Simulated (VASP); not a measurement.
How long does HSE06 take for Si3C?

The system is a periodic cell of composition Si3C. A run at the HSE06 level (64 atoms, 1×1×1 k mesh) needed 20 min in VASP, with 1 MPI rank on an Intel Xeon.

Cell: 64 atoms, space group P1, edges of 9.771 Å, angles of 90°, 14.58 Å³ per atom. Single points with forces and stress, computed with VASP 6.6.1. Settings: plane waves to 520 eV with PAW (C, Si); no spin polarisation.

Method  k mesh         Pressure (GPa)  Largest force (eV/Å)  Wall time  Hardware                                               Notes
PBEsol  1×1×1 shifted  0.2             0.045                 6.3 min    1 MPI rank, Intel Xeon Platinum 8259CL (Cascade Lake)
HSE06   1×1×1          −0.1            1.084                 20 min     1 MPI rank, Intel Xeon                                 PRECFOCK = Fast

No cost ratio is given, since the runs differ in hardware and settings. The time of HSE06 includes a first step with PBE, which took 4.0 min.

Each step of the HSE06 run was launched with:
    mpirun -np 1 vasp_gam > vasp.out

Each time is the wall time of a single run on a host shared with other jobs, which makes it rough. The results hold for the settings shown, and need not be converged.
